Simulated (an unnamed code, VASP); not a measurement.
What PBE cost for YNi2Si2

The system is a crystal of composition YNi2Si2.

Cell: 5 atoms, space group I4/mmm, edges of 5.539 Å, angles of 138°, 138° and 60.9°, 15.05 Å³ per atom. Single points with forces, stress, bands on a path, DOS, Bader charges, populations and fields on a grid, run with the unnamed code. Settings: a 12×12×12 k mesh. Each run used 1 thread of an Arm Neoverse V1.

Method  Basis        Gap (eV)  Pressure (GPa)  Largest force (eV/Å)  Wall time  Notes
PBE     PAW, 420 eV  none      0.0             0.000                 2.9 min    no spin polarisation
PBEsol  PAW, 420 eV  none      −4.8            0.191                 2.8 min    no spin polarisation
r²SCAN  PAW, 500 eV  none      −2.6            0.221                 12 min     spin-polarised

No ratio to PBE is drawn for r²SCAN, since the runs differ in settings.

Another cell: 5 atoms, space group I4/mmm, edges of 3.894, 3.894 and 5.500 Å, angles of 69.3°, 69.3° and 90°, 14.44 Å³ per atom. Single point with forces and stress, computed with VASP 6.6.1. Settings: plane waves to 520 eV with PAW (Ni, Si, Y_sv); a 3×3×3 k mesh; no spin polarisation; HSE06 with 1 MPI rank on an Intel Xeon Platinum 8488C (Sapphire Rapids). Result: no gap, pressure 2.0 GPa, largest force 0.153 eV/Å.

HSE06 includes a first step with PBE.

Each step of the HSE06 run was launched with:
    mpirun -np 1 vasp_std > vasp.out

Each time is the wall time of a single run on a host shared with other jobs, which makes it rough. The unnamed code was a development build of December 2026, and later builds may differ in speed. With spin, its times can include a search for a lower state. The 3×3×3 mesh is coarse, and a denser one would cost more. Some runs may not have reached the lowest state. Results belong to these settings; their convergence is not shown here.
